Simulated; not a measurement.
# The cost of calculations on CH4NNaSi

CH4NNaSi (SMILES C[SiH]=[N][Na]) has 8 atoms, and is taken here as neutral and with spin multiplicity 1. A run at the r²SCAN-D4/def2-SVP level (81 basis functions) finished in 1.7 s, on 2 threads of an Arm Neoverse V1. Every run below took under ten seconds.

Neighbour distances include: Si–N 1.59 Å, Si–C 1.91 Å, Na–N 2.04 Å, Si–H 1.47 Å. Single points, run with an electronic-structure code. Each run used 2 threads of an Arm Neoverse V1.

| Method | Basis | Energy (hartree) | Wall time | Notes |
| --- | --- | --- | --- | --- |
| r²SCAN-D4 | def2-SVP (81 functions) | −546.68534 | 1.7 s | no search from other starts |
| HF | STO-3G (32 functions) | −538.82325 | 0.12 s |  |

No ratio is drawn from the two times, since the runs differ in settings.

The r²SCAN-D4/def2-SVP run was launched with `dft run input.yaml --threads 2 --pin off --max-ram 4350MiB --events-out events.jsonl --progress --plain --runs-dir runs`.

Each time is the wall time of a single run on a shared host, where other jobs can slow it. The program was a development build of December 2026, and later builds may differ in speed. Unless noted, its times include a search for a lower state from other starts. Results belong to these settings; their convergence is not shown here.
